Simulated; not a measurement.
# CHB2Se: results and run times by method

CHB2Se (SMILES B=C=B[Se-]) has 5 atoms, and is taken here with a charge of −1 and with spin multiplicity 1. A run at the CCSD(T)/def2-SVPD level (109 basis functions) needed 3.9 s, on 2 threads of an Intel Xeon Platinum 8488C (Sapphire Rapids).

Neighbour distances: B–Se 1.82 Å, B–C 1.35 to 1.42 Å, B–H 1.19 Å. Single points, computed with an electronic-structure code. Each run used 2 threads of an Intel Xeon Platinum 8488C (Sapphire Rapids).

| Method | Basis | Energy (hartree) | Correlation energy (hartree) | HOMO–LUMO gap (eV) | Wall time | Notes |
| --- | --- | --- | --- | --- | --- | --- |
| PBE0 | def2-TZVPD (177 functions) | −2489.62605 | – | 4.72 | 2.7 s | also forces |
| MP2 | def2-TZVPPD (185 functions) | −2488.32941 | −0.61596 | – | 2.7 s | 12 frozen orbitals |
| CCSD(T) | def2-SVPD (109 functions) | −2487.90379 | −0.57920 | – | 3.9 s | 12 frozen orbitals |

No ratio to PBE0/def2-TZVPD is drawn for MP2/def2-TZVPPD or CCSD(T)/def2-SVPD, since the runs differ in settings.

Another geometry was used too. Neighbour distances: B–Se 1.81 Å, B–C 1.35 to 1.39 Å, B–H 1.16 Å. Single point, run with an electronic-structure code. Settings: def2-SVPD (109 functions); no search from other starts. r²SCAN-D4 took 1.3 s on 2 threads of an Intel Xeon Platinum 8488C (Sapphire Rapids). Result: energy −2489.58862 hartree.

The CCSD(T)/def2-SVPD run was launched with `dft run input.yaml --threads 2 --pin off --max-ram 4350MiB --events-out events.jsonl --progress --plain --runs-dir runs`.

Each time is the wall time of a single run on a host shared with other jobs, which makes it rough. The program was a development build of December 2026, and later builds may differ in speed. Unless noted, its times include a search for a lower state from other starts. The results hold for the settings shown, and need not be converged.
